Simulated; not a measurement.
# How long does r²SCAN take for Rb4S?

The system is a crystal of composition Rb4S. A run at the r²SCAN level (5 atoms, 8×8×8 k mesh) took 5.4 min, on 1 thread of an Arm Neoverse V2. Every run below took under ten minutes.

Cell: 5 atoms, space group I4/mmm, edges of 9.413 Å, angles of 139.2°, 139.2° and 59.1°, 70.50 Å³ per atom. Single points with forces, stress, bands on a path, DOS, Bader charges, populations and fields on a grid, run with an electronic-structure code. Settings: an 8×8×8 k mesh; no spin polarisation. Each one ran with 1 thread of an Arm Neoverse V2.

| Method | Basis | Gap (eV) | Pressure (GPa) | Largest force (eV/Å) | Wall time |
| --- | --- | --- | --- | --- | --- |
| PBE | PAW, 420 eV | none | 0.0 | 0.002 | 2.8 min |
| r²SCAN | PAW, 500 eV | none | 0.0 | 0.046 | 5.4 min |

No cost ratio is given, since the runs differ in settings.

The r²SCAN run was launched with `dft run input.yaml --threads 1 --pin off --max-ram 2560MiB --backend cpu --events-out ev --progress --plain --runs-dir out`.

Each time is the wall time of a single run on a host shared with other jobs, which makes it rough. The times of the program are those of a development build of December 2026. Results belong to these settings; their convergence is not shown here.
